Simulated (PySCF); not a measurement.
# Timings for C3H6F2O2Si: CAM-B3LYP and PBE0

C3H6F2O2Si (SMILES O=C(CC(F)F)O[SiH3]) has 14 atoms, and is taken here as neutral and with spin multiplicity 1. An NMR calculation at the PBE0/pcSseg-1 level (173 basis functions) needed 69 s in PySCF, on 1 thread of an Intel Xeon at 2.5 GHz. Every run below took under five minutes.

Neighbour distances include: Si–O 1.73 Å, C–F 1.35 Å, C–O 1.21 to 1.33 Å, C–C 1.50 to 1.51 Å. NMR calculations, computed with PySCF 2.14.0 (with in-house routines). Settings: pcSseg-1 (173 functions); density fitting. Each run used 1 thread of an Intel Xeon at 2.5 GHz.

| Method | Mean C shielding (ppm) | Mean H shielding (ppm) | HOMO–LUMO gap (eV) | Wall time | Notes |
| --- | --- | --- | --- | --- | --- |
| CAM-B3LYP | 68.3 | 27.01 | 10.96 | 72 s |  |
| PBE0 | 72.8 | 26.91 | 8.28 | 69 s | also field gradients |

No cost ratio is given, since the runs differ in settings.

Each time is the wall time of a single run on a shared host, where other jobs can slow it. Results belong to these settings; their convergence is not shown here.
